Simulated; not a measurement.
# C5H10O at 8 levels of theory: results, times and hardware

C5H10O has 16 atoms, and is taken here with a charge of +1 and with spin multiplicity 2. A run at the CCSD(T)/def2-TZVPP level (326 basis functions) finished in 35 s, on one NVIDIA H100 GPU and 2 threads of an AMD EPYC 7R13 (Zen 3).

Neighbour distances: C–O 1.43 Å, C–C 1.51 to 1.54 Å, C–H 1.09 to 1.10 Å. Single points, run with an electronic-structure code. Settings: unrestricted. Hardware for each run: one NVIDIA H100 GPU and 2 threads of an AMD EPYC 7R13 (Zen 3).

| Method | Basis | Energy (hartree) | Correlation energy (hartree) | Wall time | Notes |
| --- | --- | --- | --- | --- | --- |
| PBE-D4 | def2-TZVPP (326 functions) | −271.16325 | – | 13 s |  |
| r²SCAN-D4 | def2-TZVPP (326 functions) | −271.34583 | – | 13 s |  |
| B3LYP-D4 | def2-TZVPP (326 functions) | −271.52076 | – | 8.5 s |  |
| PBE0-D4 | def2-TZVPP (326 functions) | −271.18655 | – | 12 s |  |
| ωB97M-V | def2-TZVPP (326 functions) | −271.36395 | – | 11 s |  |
| B2PLYP | def2-TZVPP (326 functions) | −271.25229 | – | 8.1 s | 6 frozen orbitals |
| MP2 | def2-QZVPP (642 functions) | −270.89370 | −1.10044 | 19 s | 6 frozen orbitals |
| CCSD(T) | def2-TZVPP (326 functions) | −270.92642 | −1.14535 | 35 s | 6 frozen orbitals |

No ratio to PBE-D4/def2-TZVPP is drawn for the higher levels, because of different settings or searches for a lower state. A busy host probably lengthened the run of B3LYP-D4/def2-TZVPP.

The CCSD(T)/def2-TZVPP run was launched with `dft run in.yaml --threads 2 --pin off --events-out ev --progress --plain --max-ram 32768MiB --backend cuda --devices 0, --max-vram 18GiB`.

Times are wall-clock times, each measured once on a host shared with other jobs, which makes it rough. Other jobs may have used the GPU too. The times of the program are those of a development build of December 2026. Unless noted, its times include a search for a lower state from other starts. Results belong to these settings; their convergence is not shown here.
